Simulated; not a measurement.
InSiH4OF: results and run times by method

InSiH4OF has 8 atoms, and is taken here as neutral and with spin multiplicity 1. A run at the CCSD(T)/def2-SVP level (92 basis functions) needed 13 s, on 1 thread of an Intel Xeon Platinum 8259CL (Cascade Lake). Every run below took under a minute.

Neighbour distances: In–F 2.10 Å, Si–O 1.67 Å, Si–H 1.49 Å, O–H 1.00 Å. No bond of normal length joins InF and SiH4O, which come within 1.58 Å. Single points, run with an electronic-structure code. Settings: core potential. Each one ran with 1 thread of an Intel Xeon Platinum 8259CL (Cascade Lake).

Method   Basis                       Energy (hartree)  Correlation energy (hartree)  HOMO–LUMO gap (eV)  Dipole (D)  Wall time  Notes
PBE0     def2-TZVPD (215 functions)  −656.99697        –                             6.02                2.33        15 s       also forces
MP2      def2-TZVPP (210 functions)  −655.88559        −0.91015                      –                   –           9.9 s      11 frozen orbitals
CCSD(T)  def2-SVP (92 functions)     −655.24837        −0.60791                      –                   –           13 s       11 frozen orbitals

No ratio to PBE0/def2-TZVPD is drawn for MP2/def2-TZVPP or CCSD(T)/def2-SVP, since the runs differ in settings.

Another geometry was used too. Neighbour distances: In–F 2.13 Å, Si–O 1.64 Å, Si–H 1.46 Å, O–H 0.97 Å. No bond of normal length joins InF and SiH4O, which come within 1.83 Å. Single point, computed with an electronic-structure code. Settings: def2-SVP (92 functions); no search from other starts; core potential. r²SCAN-D4 took 2.9 s on 1 thread of an Intel Xeon Platinum 8259CL (Cascade Lake). Result: energy −656.92198 hartree, HOMO–LUMO gap 4.59 eV.

The CCSD(T)/def2-SVP run was launched with:
    dft run input.yaml --threads 1 --pin off --max-ram 2610MiB --events-out events.jsonl --progress --plain --runs-dir runs

Each time is the wall time of a single run on a host shared with other jobs, which makes it rough. The program was a development build of December 2026, and later builds may differ in speed. Unless noted, its times include a search for a lower state from other starts. The results hold for the settings shown, and need not be converged.
